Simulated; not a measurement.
# B10P10 at 3 levels of theory: results, times and hardware

B10P10 has 20 atoms, and is taken here with a charge of +1 and with spin multiplicity 2. A run at the PBE0-D4/def2-TZVP level (680 basis functions) finished in 9.5 s, on one NVIDIA H100 GPU and 2 threads of an AMD EPYC 7R13 (Zen 3). Every run below took under a minute.

Neighbour distances: P–P 2.30 to 2.44 Å, B–P 1.84 to 2.28 Å, B–B 1.65 to 2.02 Å. Single points, run with an electronic-structure code. Settings: def2-TZVP (680 functions); unrestricted; no search from other starts; density fitting. Hardware for each run: one NVIDIA H100 GPU and 2 threads of an AMD EPYC 7R13 (Zen 3).

| Method | Energy (hartree) | Wall time | Notes |
| --- | --- | --- | --- |
| PBE-D4 | −3660.19765 | 7.5 s | started from an earlier run |
| PBE0-D4 | −3660.46834 | 9.5 s |  |
| r²SCAN0-D4 | −3661.55189 | 12 s | started from an earlier run |

No ratio to PBE-D4 is drawn for PBE0-D4 or r²SCAN0-D4, because of different settings or a start from an earlier run.

The PBE0-D4 run was launched with `dft run in.yaml --threads 2 --pin off --events-out ev --progress --plain --max-ram 22528MiB --backend cuda --devices 0, --max-vram 18GiB`.

Each time is the wall time of a single run on a host shared with other jobs, which makes it rough. Other jobs may have used the GPU too. The program was a development build of December 2026, and later builds may differ in speed. Results belong to these settings; their convergence is not shown here.
